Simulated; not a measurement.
# SnSi2NH7O: results and run times by method

SnSi2NH7O (SMILES [SiH3][NH][Sn][O][SiH3]) has 12 atoms, and is taken here as neutral and with spin multiplicity 1. A run at the CCSD(T)/def2-SVP level (125 basis functions) needed 29 s, on 2 threads of an Arm Neoverse V1. Every run below took under a minute.

Neighbour distances include: Sn–O 2.01 Å, Sn–N 2.06 Å, Si–O 1.65 Å, Si–N 1.74 Å. Single points, computed with an electronic-structure code. Settings: core potential. Hardware for each run: 2 threads of an Arm Neoverse V1.
- MP2 (def2-TZVPP, 294 functions; 16 frozen orbitals): 13 s; energy −925.81356 hartree, correlation energy −1.01426 hartree
- CCSD(T) (def2-SVP, 125 functions; 16 frozen orbitals): 29 s; energy −925.14137 hartree, correlation energy −0.72997 hartree

No cost ratio is given, since the runs differ in settings.

Another geometry was used too. Neighbour distances include: Sn–O 2.03 Å, Sn–N 2.09 Å, Si–O 1.61 Å, Si–N 1.74 Å. Single point, run with an electronic-structure code. Settings: def2-SVP (125 functions); no search from other starts; core potential. r²SCAN-D4 took 3.3 s on 2 threads of an Arm Neoverse V1. Result: energy −927.22345 hartree, HOMO–LUMO gap 3.64 eV.

The CCSD(T)/def2-SVP run was launched with `dft run input.yaml --threads 2 --pin off --max-ram 5220MiB --events-out events.jsonl --progress --plain --runs-dir runs`.

Times are wall-clock times, each measured once on a shared host, where other jobs can slow it. The times of the program are those of a development build of December 2026. Unless noted, its times include a search for a lower state from other starts. Results belong to these settings; their convergence is not shown here.
